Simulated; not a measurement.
# Timings for ZnGa3: PBE and r²SCAN

The system is a crystal of composition ZnGa3. A relaxation of cell and atoms at the r²SCAN level (4 atoms, 12×12×12 k mesh) needed 28 s, on 1 thread of an Intel Xeon 6975P-C (Granite Rapids). Every run below took under a minute.

Starting cell: 4 atoms, space group Pm-3m, edges of 4.071 Å, angles of 90°, 16.87 Å³ per atom. Relaxations of cell and atoms, run with an electronic-structure code. Settings: no spin polarisation.
- PBE (plane waves to 420 eV with PAW; 4×4×4 mesh): 5.5 s on 1 thread of an Arm Neoverse V2; relaxed volume 18.47 Å³/atom, no gap
- r²SCAN (plane waves to 500 eV with PAW; 12×12×12 mesh): 28 s on 1 thread of an Intel Xeon 6975P-C (Granite Rapids); relaxed volume 16.85 Å³/atom, no gap

No ratio is drawn from the two times, since the runs differ in hardware and settings.

The r²SCAN run was launched with `dft run input.yaml --threads 1 --pin off --max-ram 2560MiB --backend cpu --events-out ev --progress --plain --runs-dir out`.

Times are wall-clock times, each measured once on a host shared with other jobs, which makes it rough. The times of the program are those of a development build of December 2026. Results belong to these settings; their convergence is not shown here.
